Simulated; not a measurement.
# Timings for KSiNH5: PBE, CCSD(T) and more

KSiNH5 has 8 atoms, and is taken here with a charge of +1 and with spin multiplicity 1. A run at the CCSD(T)/def2-TZVPPD level (206 basis functions) finished in 61 s, on 2 threads of an Arm Neoverse V2. Every run below took under five minutes.

Neighbour distances include: K–Si 3.74 Å, K–N 2.81 Å, Si–N 1.77 Å, Si–H 1.48 Å. Single points, run with an electronic-structure code. Each one ran with 2 threads of an Arm Neoverse V2.

| Method | Basis | Energy (hartree) | Correlation energy (hartree) | HOMO–LUMO gap (eV) | Wall time | Notes |
| --- | --- | --- | --- | --- | --- | --- |
| BLYP-D4 | def2-TZVPPD (206 functions) | −947.05083 | – | – | 3.6 s |  |
| PBE-D4 | def2-TZVPPD (206 functions) | −946.62986 | – | – | 3.0 s |  |
| B97M-V | def2-TZVPPD (206 functions) | −946.83806 | – | – | 14 s |  |
| r²SCAN-D4 | def2-TZVPPD (206 functions) | −946.98042 | – | – | 6.5 s |  |
| HF | STO-3G (32 functions) | −935.31417 | – | – | 0.15 s |  |
| HSE06-D4 | def2-TZVPPD (206 functions) | −946.69818 | – | – | 4.1 s |  |
| PBE0-D4 | def2-TZVPPD (206 functions) | −946.71668 | – | 7.33 | 3.9 s |  |
| ωB97M-V | def2-TZVPPD (206 functions) | −946.99517 | – | – | 15 s |  |
| B2PLYP | def2-TZVPPD (206 functions) | −946.76060 | – | – | 7.5 s | 11 frozen orbitals |
| MP2 | def2-QZVPPD (374 functions) | −945.98285 | −0.58145 | – | 17 s | 11 frozen orbitals |
| CCSD(T) | def2-TZVPPD (206 functions) | −945.94431 | −0.56601 | – | 61 s | 11 frozen orbitals |

At the same numerical settings on the same kind of machine, ωB97M-V/def2-TZVPPD took about 4.8 times as long as PBE-D4/def2-TZVPPD, B2PLYP/def2-TZVPPD about 2.5 times and CCSD(T)/def2-TZVPPD about 20 times. No ratio to PBE-D4/def2-TZVPPD is drawn for MP2/def2-QZVPPD, since the runs differ in settings.

The CCSD(T)/def2-TZVPPD run was launched with `dft run in.yaml --threads 2 --pin off --events-out ev --progress --plain --max-ram 5222MiB`.

Times are wall-clock times, each measured once on a host shared with other jobs, which makes it rough. The times of the program are those of a development build of December 2026. Unless noted, its times include a search for a lower state from other starts. Results belong to these settings; their convergence is not shown here.
